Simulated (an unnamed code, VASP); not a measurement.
# The cost of calculations on C8H32

The system is a disordered cell of composition C8H32. A relaxation of the atoms at the r²SCAN-D3(BJ) level (40 atoms, 1×1×1 k mesh) finished in 76 min in VASP, with 1 MPI rank on an Intel Xeon Platinum 8488C (Sapphire Rapids).

Starting cell: 40 atoms, edges of 8.685 Å, angles of 90°, 16.38 Å³ per atom. Relaxation of the atoms, computed with VASP 6.6.1. Settings: plane waves to 520 eV with PAW (C, H); a 1×1×1 k mesh; no spin polarisation. r²SCAN-D3(BJ) took 76 min with 1 MPI rank on an Intel Xeon Platinum 8488C (Sapphire Rapids). Result: gap 8.16 eV.

The time of r²SCAN-D3(BJ) includes a first step with PBE, which took 58 s.

Another structure of this composition, at the start: 40 atoms, edges of 7.873 Å, angles of 90°, 12.20 Å³ per atom. Relaxation of the atoms, computed with the unnamed code. Settings: plane waves to 420 eV with PAW; a 1×1×1 k mesh; no spin polarisation; PBE-D3(BJ). Result: gap 7.21 eV.

Each step of the r²SCAN-D3(BJ) run was launched with `mpirun -np 1 vasp_gam > vasp.out`.

Each time is the wall time of a single run on a shared host, where other jobs can slow it. Gaps lie between the cell's highest filled and lowest empty level on the k mesh. The 1×1×1 mesh is coarse, and a denser one would cost more. Results belong to these settings; their convergence is not shown here.
